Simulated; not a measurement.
# CH3NaO2 at 2 levels of theory: results, times and hardware

CH3NaO2 has 7 atoms, and is taken here as neutral and with spin multiplicity 1. A run at the r²SCAN-D4/def2-SVP level (72 basis functions) finished in 1.3 s, on 1 thread of an Intel Xeon Platinum 8488C (Sapphire Rapids). Every run below took under ten seconds.

Neighbour distances include: Na–O 2.22 to 2.79 Å, Na–C 2.81 Å, C–O 1.19 to 1.33 Å, Na–H 1.58 Å. Single points, computed with an electronic-structure code. Each one ran with 1 thread of an Intel Xeon Platinum 8488C (Sapphire Rapids).

| Method | Basis | Energy (hartree) | Wall time | Notes |
| --- | --- | --- | --- | --- |
| r²SCAN-D4 | def2-SVP (72 functions) | −352.27222 | 1.3 s | no search from other starts |
| HF | STO-3G (27 functions) | −346.54775 | 0.16 s |  |

No ratio is drawn from the two times, since the runs differ in settings.

The r²SCAN-D4/def2-SVP run was launched with `dft run input.yaml --threads 1 --pin off --max-ram 2610MiB --events-out events.jsonl --progress --plain --runs-dir runs`.

Each time is the wall time of a single run on a shared host, where other jobs can slow it. The times of the program are those of a development build of December 2026. Unless noted, its times include a search for a lower state from other starts. Results belong to these settings; their convergence is not shown here.
